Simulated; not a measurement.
# What r²SCAN and CCSD(T) cost for C5H6N4

C5H6N4 (SMILES N#CCCc1nc[nH]n1) has 15 atoms, and is taken here as neutral and with spin multiplicity 1. A run at the CCSD(T)/def2-SVP level (156 basis functions) took 53 s, on 4 threads of an Arm Neoverse V2.

Neighbour distances include: N–N 1.35 Å, C–N 1.17 to 1.37 Å, C–C 1.46 to 1.54 Å, N–H 1.02 Å. Single points, run with an electronic-structure code. Hardware for each run: 4 threads of an Arm Neoverse V2.
- PBE0 (def2-SVPD, 228 functions; also forces): 6.3 s; energy −412.37419 hartree, HOMO–LUMO gap 7.55 eV, dipole 4.47 D
- MP2 (def2-TZVPP, 363 functions; 9 frozen orbitals): 13 s; energy −412.34863 hartree, correlation energy −1.59001 hartree
- CCSD(T) (def2-SVP, 156 functions; 9 frozen orbitals): 53 s; energy −411.69253 hartree, correlation energy −1.40060 hartree

No ratio to PBE0/def2-SVPD is drawn for MP2/def2-TZVPP or CCSD(T)/def2-SVP, since the runs differ in settings.

Another geometry was used too. Neighbour distances include: N–N 1.34 Å, C–N 1.14 to 1.35 Å, C–C 1.44 to 1.53 Å, N–H 1.01 Å. Single point, run with an electronic-structure code. Settings: def2-SVP (156 functions); no search from other starts. r²SCAN-D4 took 2.1 s on 4 threads of an Arm Neoverse V2. Result: energy −412.58817 hartree.

The CCSD(T)/def2-SVP run was launched with `dft run input.yaml --threads 4 --pin off --max-ram 7830MiB --events-out events.jsonl --progress --plain --runs-dir runs`.

Times are wall-clock times, each measured once on a host shared with other jobs, which makes it rough. The program was a development build of December 2026, and later builds may differ in speed. Unless noted, its times include a search for a lower state from other starts. The results hold for the settings shown, and need not be converged.
